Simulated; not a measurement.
# CH3AlFIn: results and run times by method

CH3AlFIn (SMILES [F][AlH][CH2][In]) has 7 atoms, and is taken here as neutral and with spin multiplicity 1. A run at the CCSD(T)/def2-SVP level (87 basis functions) took 17 s, on 1 thread of an AMD EPYC (Zen 3). Every run below took under a minute.

Neighbour distances include: In–C 2.30 Å, Al–F 1.68 Å, Al–C 1.91 Å, Al–H 1.58 Å. Single points, run with an electronic-structure code. Settings: core potential. Hardware for each run: 1 thread of an AMD EPYC (Zen 3).
- PBE0 (def2-TZVPD, 203 functions; also forces): 29 s; energy −572.20630 hartree, HOMO–LUMO gap 4.01 eV, dipole 3.19 D
- MP2 (def2-TZVPP, 196 functions; 11 frozen orbitals): 19 s; energy −571.10838 hartree, correlation energy −0.77594 hartree
- CCSD(T) (def2-SVP, 87 functions; 11 frozen orbitals): 17 s; energy −570.57657 hartree, correlation energy −0.50660 hartree

No ratio to PBE0/def2-TZVPD is drawn for MP2/def2-TZVPP or CCSD(T)/def2-SVP, since the runs differ in settings.

Another geometry was used too. Neighbour distances include: In–C 2.35 Å, Al–F 1.66 Å, Al–C 1.95 Å, Al–H 1.55 Å. Single point, run with an electronic-structure code. Settings: def2-SVP (87 functions); no search from other starts; core potential. r²SCAN-D4 took 5.1 s on 1 thread of an AMD EPYC (Zen 3). Result: energy −572.17430 hartree, HOMO–LUMO gap 2.91 eV.

The CCSD(T)/def2-SVP run was launched with `dft run input.yaml --threads 1 --pin off --max-ram 2610MiB --events-out events.jsonl --progress --plain --runs-dir runs`.

Times are wall-clock times, each measured once on a shared host, where other jobs can slow it. The times of the program are those of a development build of December 2026. Unless noted, its times include a search for a lower state from other starts. The results hold for the settings shown, and need not be converged.
